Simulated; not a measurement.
Na8Cl8: results and run times by method

Na8Cl8 has 16 atoms, and is taken here with a charge of −1 and with spin multiplicity 2. A run at the PBE0-D4/def2-SVP level (264 basis functions) needed 58 s, on 4 threads of an Arm Neoverse V2.

Neighbour distances: Na–Cl 2.63 to 2.78 Å, Na–Na 3.40 to 3.75 Å. Single points, run with an electronic-structure code. Settings: def2-SVP (264 functions); unrestricted; no search from other starts. Each run used 4 threads of an Arm Neoverse V2.

Method   Energy (hartree)  Wall time  Notes
PBE-D4   −4976.98119       24 s       started from an earlier run
PBE0-D4  −4977.42550       58 s

No ratio is drawn from the two times, since the runs differ in settings. The highest filled level lies above zero in at least one run, where the extra charge is then held only by the finite basis.

The PBE0-D4 run was launched with:
    dft run in.yaml --threads 4 --pin off --events-out ev --progress --plain --max-ram 6963MiB

Each time is the wall time of a single run on a shared host, where other jobs can slow it. The times of the program are those of a development build of December 2026. The results hold for the settings shown, and need not be converged.
